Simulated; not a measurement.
The cost of calculations on AlSiAsH4

AlSiAsH4 (SMILES [AlH3-][Si+]=[AsH]) has 7 atoms, and is taken here as neutral and with spin multiplicity 1. A run at the r²SCAN-D4/def2-SVP level (88 basis functions) needed 4.5 s, on 1 thread of an AMD EPYC (Zen 3). Every run below took under ten seconds.

Neighbour distances: Si–As 2.21 Å, Al–Si 2.53 Å, As–H 1.51 Å, Al–H 1.58 to 1.59 Å. Single points, computed with an electronic-structure code. Each one ran with 1 thread of an AMD EPYC (Zen 3).

Method     Basis                    Energy (hartree)  HOMO–LUMO gap (eV)  Wall time  Notes
r²SCAN-D4  def2-SVP (88 functions)  −2769.61457       1.96                4.5 s      no search from other starts
HF         STO-3G (40 functions)    −2736.10694       –                   0.86 s

No ratio is drawn from the two times, since the runs differ in settings.

The r²SCAN-D4/def2-SVP run was launched with:
    dft run input.yaml --threads 1 --pin off --max-ram 2610MiB --events-out events.jsonl --progress --plain --runs-dir runs

Times are wall-clock times, each measured once on a shared host, where other jobs can slow it. The times of the program are those of a development build of December 2026. Unless noted, its times include a search for a lower state from other starts. The results hold for the settings shown, and need not be converged.
